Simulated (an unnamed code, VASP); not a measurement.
# The cost of calculations on HfTi

The system is a crystal of composition HfTi. A run at the r²SCAN level (2 atoms, 21×21×12 k mesh) took 7.9 min in VASP, with 1 MPI rank on an Intel Xeon.

Cell: 2 atoms, space group P-6m2, edges of 3.086, 3.086 and 4.829 Å, angles of 90°, 90° and 120°, 19.92 Å³ per atom. Single points with forces and stress, run with VASP 6.6.1. Settings: no spin polarisation.
- PBE (plane waves to 520 eV with PAW (Hf_pv, Ti_sv); 10×10×6 mesh): 68 s with 1 MPI rank on an Intel Xeon Platinum 8175M (Skylake); no gap, pressure 0.7 GPa
- r²SCAN (plane waves to 550 eV with PAW (Hf_pv, Ti_sv); 21×21×12 mesh): 7.9 min with 1 MPI rank on an Intel Xeon; no gap, pressure 0.1 GPa

No ratio is drawn from the two times, since the runs differ in hardware and settings. The time of r²SCAN includes a first step with PBE, which took 1.7 min.

Starting cell: 4 atoms, space group Pmmn, edges of 3.068, 4.840 and 5.313 Å, angles of 90°, 19.72 Å³ per atom. Relaxation of cell and atoms, run with the unnamed code. Settings: plane waves to 500 eV with PAW; a 14×10×8 k mesh; no spin polarisation; r²SCAN. Result: relaxed volume 19.92 Å³/atom, no gap.

Each step of the r²SCAN (VASP) run was launched with `mpirun -np 1 vasp_std > vasp.out`.

Times are wall-clock times, each measured once on a shared host, where other jobs can slow it. Results belong to these settings; their convergence is not shown here.
